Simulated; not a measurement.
C30H26S6 at 2 levels of theory: results, times and hardware

C30H26S6 has 62 atoms, and is taken here with a charge of −1 and with spin multiplicity 2. A run at the PBE0-D4/def2-SVP level (658 basis functions) needed 18 s, on one NVIDIA H100 GPU and 2 threads of an AMD EPYC 7R13 (Zen 3). Every run below took under a minute.

Neighbour distances: C–S 1.72 to 1.75 Å, C–C 1.38 to 1.50 Å, C–H 1.09 to 1.10 Å. Single points, run with an electronic-structure code. Settings: def2-SVP (658 functions); unrestricted; no search from other starts; density fitting. Each run used one NVIDIA H100 GPU and 2 threads of an AMD EPYC 7R13 (Zen 3).

Method   Energy (hartree)  Wall time  Notes
PBE-D4   −3544.10428       8.5 s      started from an earlier run
PBE0-D4  −3544.39365       18 s

No ratio is drawn from the two times, since the runs differ in settings. The highest filled level lies above zero in at least one run, where the extra charge is then held only by the finite basis.

The PBE0-D4 run was launched with:
    dft run in.yaml --threads 2 --pin off --events-out ev --progress --plain --max-ram 32768MiB --backend cuda --devices 0, --max-vram 18GiB

Each time is the wall time of a single run on a host shared with other jobs, which makes it rough. Other jobs may have used the GPU too. The times of the program are those of a development build of December 2026. The results hold for the settings shown, and need not be converged.
